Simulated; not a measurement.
# Timings for Li3VBPO7: PBE and r²SCAN

The system is a periodic cell of composition Li3VBPO7. A run at the r²SCAN level (26 atoms, 7×5×4 k mesh) finished in 5.6 min, on 1 thread of an Arm Neoverse V1. Every run below took under ten minutes.

Cell: 26 atoms, space group P2_1/m, edges of 5.058, 6.413 and 8.485 Å, angles of 90°, 95.6° and 90°, 10.54 Å³ per atom. Single points with forces, stress, populations, fields on a grid and field gradients, computed with an electronic-structure code. Settings: a 7×5×4 k mesh; no spin polarisation. Hardware for each run: 1 thread of an Arm Neoverse V1.
- PBE (plane waves to 420 eV with PAW): 3.1 min; no gap, pressure −1.8 GPa, largest force 0.626 eV/Å
- r²SCAN (plane waves to 500 eV with PAW): 5.6 min; no gap, pressure −6.2 GPa, largest force 0.626 eV/Å

No cost ratio is given, since the runs differ in settings. The forces show that the atoms are well away from equilibrium.

The r²SCAN run was launched with `dft run input.yaml --threads 1 --pin off --max-ram 2560MiB --backend cpu --events-out ev --progress --plain --runs-dir out`.

Times are wall-clock times, each measured once on a shared host, where other jobs can slow it. The times of the program are those of a development build of December 2026. Results belong to these settings; their convergence is not shown here.
